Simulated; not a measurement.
# Timings for CH3ClGa: PBE, CCSD(T) and more

CH3ClGa has 6 atoms, and is taken here with a charge of −1 and with spin multiplicity 1. A run at the CCSD(T)/def2-TZVPPD level (193 basis functions) finished in 86 s, on 2 threads of an Intel Xeon Platinum 8259CL (Cascade Lake). Every run below took under five minutes.

Neighbour distances: Ga–C 2.10 Å, C–Cl 1.85 Å, Ga–H 1.68 Å, C–H 1.10 Å. Single points, computed with an electronic-structure code. Settings: def2-TZVPPD (193 functions). Each one ran with 2 threads of an Intel Xeon Platinum 8259CL (Cascade Lake).
- PBE-D4: 3.0 s; energy −2424.46191 hartree
- r²SCAN-D4: 6.0 s; energy −2424.92346 hartree
- B3LYP-D4: 5.5 s; energy −2425.07382 hartree
- PBE0-D4: 6.0 s; energy −2424.53853 hartree, HOMO–LUMO gap 3.30 eV
- ωB97M-V: 16 s; energy −2424.83751 hartree
- CCSD(T) (15 frozen orbitals): 86 s; energy −2423.02584 hartree, correlation energy −0.66463 hartree

At the same numerical settings on the same kind of machine, r²SCAN-D4 took about 2.0 times as long as PBE-D4, ωB97M-V about 5.2 times and CCSD(T) about 29 times.

The CCSD(T) run was launched with `dft run in.yaml --threads 2 --pin off --events-out ev --progress --plain --max-ram 4352MiB`.

Each time is the wall time of a single run on a shared host, where other jobs can slow it. The times of the program are those of a development build of December 2026. Unless noted, its times include a search for a lower state from other starts. The results hold for the settings shown, and need not be converged.
